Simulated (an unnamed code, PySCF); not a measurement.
How long does CCSD(T) take for CH2AgO?

CH2AgO has 5 atoms, and is taken here with a charge of +1 and with spin multiplicity 1. A run at the CCSD(T)/def2-TZVPPD level (167 basis functions) took 65 s in the unnamed code, on 2 threads of an Arm Neoverse V1.

Neighbour distances: Ag–O 2.20 Å, C–O 1.21 Å, C–H 1.10 Å. Single points, run with the unnamed code. Settings: core potential. Hardware for each run: 2 threads of an Arm Neoverse V1.

Method     Basis                        Energy (hartree)  Correlation energy (hartree)  HOMO–LUMO gap (eV)  Wall time  Notes
BLYP-D4    def2-TZVPPD (167 functions)  −261.23542        –                             –                   2.0 s
PBE-D4     def2-TZVPPD (167 functions)  −261.16635        –                             –                   2.3 s
B97M-V     def2-TZVPPD (167 functions)  −261.25339        –                             –                   8.5 s
r²SCAN-D4  def2-TZVPPD (167 functions)  −261.27026        –                             –                   3.6 s
B3LYP-D4   def2-TZVPPD (167 functions)  −261.34737        –                             –                   2.5 s
HSE06-D4   def2-TZVPPD (167 functions)  −261.14962        –                             –                   2.5 s
PBE0-D4    def2-TZVPPD (167 functions)  −261.15606        –                             5.36                2.1 s
B2PLYP     def2-TZVPPD (167 functions)  −261.12566        –                             –                   4.8 s      2 frozen orbitals
MP2        def2-QZVPPD (283 functions)  −260.97148        −1.12553                      –                   9.0 s      2 frozen orbitals
CCSD(T)    def2-TZVPPD (167 functions)  −260.87555        −1.03606                      –                   65 s       2 frozen orbitals

At the same numerical settings on the same kind of machine, PBE0-D4/def2-TZVPPD took about 0.90 times as long as PBE-D4/def2-TZVPPD, B2PLYP/def2-TZVPPD about 2.1 times and CCSD(T)/def2-TZVPPD about 28 times. A ratio under one can come from fewer iterations or a quieter host. No ratio to PBE-D4/def2-TZVPPD is drawn for MP2/def2-QZVPPD, since the runs differ in settings.

Another geometry was used too. Neighbour distances: Ag–O 2.20 Å, C–O 1.21 Å, C–H 1.11 Å. Single points, run with PySCF 2.14.0 (with in-house routines). Settings: def2-TZVP (114 functions); density fitting; core potential. Hardware for each run: 1 thread of an Arm Neoverse N1.

Method       Energy (hartree)  HOMO–LUMO gap (eV)
PBE-D3(BJ)   −261.16476        2.75
TPSS-D3(BJ)  −261.24879        3.07
HF           −259.83718        12.64
PBE0-D3(BJ)  −261.15442        5.30

The CCSD(T)/def2-TZVPPD run was launched with:
    dft run in.yaml --threads 2 --pin off --events-out ev --progress --plain --max-ram 5222MiB

Each time is the wall time of a single run on a shared host, where other jobs can slow it. The times of the unnamed code are those of a development build of December 2026. Unless noted, its times include a search for a lower state from other starts. Results belong to these settings; their convergence is not shown here.
